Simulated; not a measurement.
How long does r²SCAN take for Lu3LaN4?

The system is a crystal of composition Lu3LaN4. A run at the r²SCAN level (8 atoms, 6×6×6 k mesh) needed 13 s, on 2 threads of an Arm Neoverse V2.

Cell: 8 atoms, space group Pm-3m, edges of 4.910 Å, angles of 90°, 14.80 Å³ per atom. Single points with forces, stress and bands on a path, run with an electronic-structure code. Settings: a 6×6×6 k mesh; no spin polarisation. Each one ran with 2 threads of an Arm Neoverse V2.

Method  Basis        Gap (eV)  Pressure (GPa)  Wall time
PBE     PAW, 420 eV  none      1.6             7.0 s
r²SCAN  PAW, 500 eV  0.05      0.0             13 s

No cost ratio is given, since the runs differ in settings.

The r²SCAN run was launched with:
    dft run input.yaml --threads 2 --pin off --max-ram 3686MiB --backend cpu --events-out ev --progress --plain --runs-dir out

Each time is the wall time of a single run on a host shared with other jobs, which makes it rough. The times of the program are those of a development build of December 2026. Gaps are read on the k mesh, which can miss the band edges. Results belong to these settings; their convergence is not shown here.
